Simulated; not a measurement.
# What LC-ωPBE and PBE0 cost for C2H5BrOSi

C2H5BrOSi has 10 atoms, and is taken here with a charge of −1 and with spin multiplicity 2. A run at the PBE0-D3(BJ)-ATM/aug-cc-pVDZ level (177 basis functions) finished in 20 s, on 4 threads of an Arm Neoverse V2.

Neighbour distances include: C–Br 1.95 Å, Si–C 1.90 Å, C–O 1.20 Å, C–C 1.50 Å. Single points, computed with an electronic-structure code. Settings: unrestricted. Each one ran with 4 threads of an Arm Neoverse V2.

| Method | Basis | Energy (hartree) | Wall time |
| --- | --- | --- | --- |
| LC-ωPBE | pcseg-2 (237 functions) | −3017.63938 | 27 s |
| PBE0-D3(BJ)-ATM | aug-cc-pVDZ (177 functions) | −3017.47619 | 20 s |

No cost ratio is given, since the runs differ in settings.

The PBE0-D3(BJ)-ATM/aug-cc-pVDZ run was launched with `dft run in.yaml --threads 4 --pin off --events-out ev --progress --plain --max-ram 10444MiB`.

Times are wall-clock times, each measured once on a shared host, where other jobs can slow it. The times of the program are those of a development build of December 2026. Unless noted, its times include a search for a lower state from other starts. The results hold for the settings shown, and need not be converged.
